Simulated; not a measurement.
# The cost of calculations on Ti23WO48

The system is a supercell of composition Ti23WO48. A run at the HSE06 level (72 atoms, 1×1×1 shifted k mesh) finished in 21 s, on one NVIDIA GB200 GPU and 8 threads of an Arm Neoverse V2.

Cell: 72 atoms, edges of 9.183, 9.183 and 8.817 Å, angles of 90°, 10.33 Å³ per atom. Single point with forces, populations and analysis of states, run with an electronic-structure code. Settings: plane waves to 420 eV with PAW; a 1×1×1 shifted k mesh; no spin polarisation; symmetry off. HSE06 took 21 s on one NVIDIA GB200 GPU and 8 threads of an Arm Neoverse V2. Result: gap 0.40 eV, largest force 0.601 eV/Å.

At one k point in this cell, the results of HSE06 may be off. The forces show that the atoms are well away from equilibrium.

Starting cell: 72 atoms, edges of 9.183, 9.183 and 8.817 Å, angles of 90°, 10.33 Å³ per atom. Its atoms' positions may differ from those above. Relaxation of the atoms, computed with an electronic-structure code. Further output: populations. Settings: plane waves to 420 eV with PAW; a 1×1×1 shifted k mesh; no spin polarisation; symmetry off. PBEsol took 6.5 s on one NVIDIA GB200 GPU and 8 threads of an Arm Neoverse V2. Result: gap 0.04 eV.

The HSE06 run was launched with `dft run in.yaml --threads 8 --pin off --max-ram 118750MiB --runs-dir r --events-out ev --progress --plain --backend cuda --devices 0, --max-vram 170GiB`.

Each time is the wall time of a single run on a shared host, where other jobs can slow it. Other jobs may have used the GPU too. The program was a development build of December 2026, and later builds may differ in speed. Gaps lie between the cell's highest filled and lowest empty level on the k mesh. The 1×1×1 mesh is coarse, and a denser one would cost more. Results belong to these settings; their convergence is not shown here.
